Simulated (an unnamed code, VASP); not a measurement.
# La8Ga7O24: results and run times by method

The system is a supercell of composition La8Ga7O24 with a charge of −3 per cell. A run at the HSE06 level (39 atoms, 1×1×1 shifted k mesh) finished in 29 s in the unnamed code, on one NVIDIA H100 GPU and 2 threads of an AMD EPYC 7R13 (Zen 3).

Cell: 39 atoms, edges of 7.729 Å, angles of 90°, 11.84 Å³ per atom. Single point with forces, populations and analysis of states, computed with the unnamed code. Settings: plane waves to 420 eV with PAW; a 1×1×1 shifted k mesh; no spin polarisation; symmetry off. HSE06 took 29 s on one NVIDIA H100 GPU and 2 threads of an AMD EPYC 7R13 (Zen 3). Result: gap 6.73 eV, largest force 0.297 eV/Å.

The cell is the same as above. Single point with forces, stress and fields on a grid, computed with VASP 6.6.1. Settings: plane waves to 520 eV with PAW (Ga_d, La, O); a 1×1×1 shifted k mesh; no spin polarisation; symmetry off; PBEsol with 1 MPI rank on an AMD EPYC 7R13 (Zen 3). Result: largest force 0.080 eV/Å.

The HSE06 run was launched with `dft run in.yaml --threads 2 --pin off --max-ram 30400MiB --runs-dir r --events-out ev --progress --plain --backend cuda --devices 0, --max-vram 18GiB`.

Times are wall-clock times, each measured once on a host shared with other jobs, which makes it rough. Other jobs may have used the GPU too. The unnamed code was a development build of December 2026, and later builds may differ in speed. Gaps lie between the cell's highest filled and lowest empty level on the k mesh. The 1×1×1 mesh is coarse, and a denser one would cost more. Results belong to these settings; their convergence is not shown here.
